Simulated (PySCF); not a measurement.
# Timings for C7H10: LDA and PBE0

C7H10 (SMILES C#CC=CC(C)C) has 17 atoms, and is taken here as neutral and with spin multiplicity 1. An NMR calculation at the PBE0/6-31G-J level (124 basis functions) finished in 14 s in PySCF, on 1 thread of an Intel Xeon Platinum 8488C (Sapphire Rapids). Every run below took under a minute.

Neighbour distances: C–C 1.20 to 1.53 Å, C–H 1.05 to 1.09 Å. NMR calculations, computed with PySCF 2.14.0 (with in-house routines). Settings: 6-31G-J (124 functions); density fitting. Each run used 1 thread of an Intel Xeon Platinum 8488C (Sapphire Rapids).
- LDA (also field gradients, a triplet excitation and fields on a grid): 28 s; mean C shielding 112.2 ppm, mean H shielding 29.91 ppm, HOMO–LUMO gap 4.32 eV
- PBE0: 14 s; mean C shielding 118.4 ppm, mean H shielding 30.47 ppm, HOMO–LUMO gap 6.37 eV

No cost ratio is given, since the runs differ in settings.

Each time is the wall time of a single run on a host shared with other jobs, which makes it rough. Results belong to these settings; their convergence is not shown here.
